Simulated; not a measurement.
Timings for ZnGaSiHF: HF and r²SCAN

ZnGaSiHF has 5 atoms, and is taken here as neutral and with spin multiplicity 2. A run at the r²SCAN-D4/def2-SVP level (100 basis functions) finished in 6.0 s, on 2 threads of an Arm Neoverse V2. Every run below took under a minute.

Neighbour distances: Zn–Ga 2.72 Å, Ga–Si 2.56 Å, Zn–Si 2.81 Å, Si–F 1.71 Å. No bond of normal length joins ZnGaSiF and H, which come within 2.10 Å. Single points, computed with an electronic-structure code. Settings: unrestricted. Each one ran with 2 threads of an Arm Neoverse V2.

Method     Basis                     Energy (hartree)  Wall time  Notes
r²SCAN-D4  def2-SVP (100 functions)  −4093.38342       6.0 s      no search from other starts
HF         STO-3G (51 functions)     −4042.55536       26 s

No ratio is drawn from the two times, since the runs differ in settings. ⟨S²⟩ of the unrestricted determinant reaches 2.61, against 0.75 for a pure spin state.

The r²SCAN-D4/def2-SVP run was launched with:
    dft run input.yaml --threads 2 --pin off --max-ram 4350MiB --events-out events.jsonl --progress --plain --runs-dir runs

Times are wall-clock times, each measured once on a host shared with other jobs, which makes it rough. The program was a development build of December 2026, and later builds may differ in speed. Unless noted, its times include a search for a lower state from other starts. The results hold for the settings shown, and need not be converged.
